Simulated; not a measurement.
# CH3AuGe: results and run times by method

CH3AuGe (SMILES [CH3][Ge][Au]) has 6 atoms, and is taken here as neutral and with spin multiplicity 3, which need not be its ground state. A run at the CCSD(T)/def2-TZVP level (137 basis functions) finished in 3.8 min, on 2 threads of an Arm Neoverse V1. Every run below took under five minutes.

Neighbour distances: Au–Ge 2.35 Å, Ge–C 1.98 Å, C–H 1.09 Å. Single point, computed with an electronic-structure code. Settings: def2-TZVP (137 functions); unrestricted; core potential. CCSD(T) (10 frozen orbitals) took 3.8 min on 2 threads of an Arm Neoverse V1. Result: energy −2250.59521 hartree, correlation energy −0.82668 hartree.

Another geometry was used too. Neighbour distances: Au–Ge 2.39 Å, Ge–C 1.99 Å, C–H 1.09 Å. Single point, run with an electronic-structure code. Settings: def2-TZVPD (161 functions); unrestricted; core potential. PBE0 took 9.3 s on 2 threads of an Arm Neoverse V1. Result: energy −2252.30837 hartree.

The CCSD(T)/def2-TZVP run was launched with `dft run input.yaml --threads 2 --pin off --max-ram 4350MiB --events-out events.jsonl --progress --plain --runs-dir runs`.

Each time is the wall time of a single run on a host shared with other jobs, which makes it rough. The times of the program are those of a development build of December 2026. Unless noted, its times include a search for a lower state from other starts. Results belong to these settings; their convergence is not shown here.
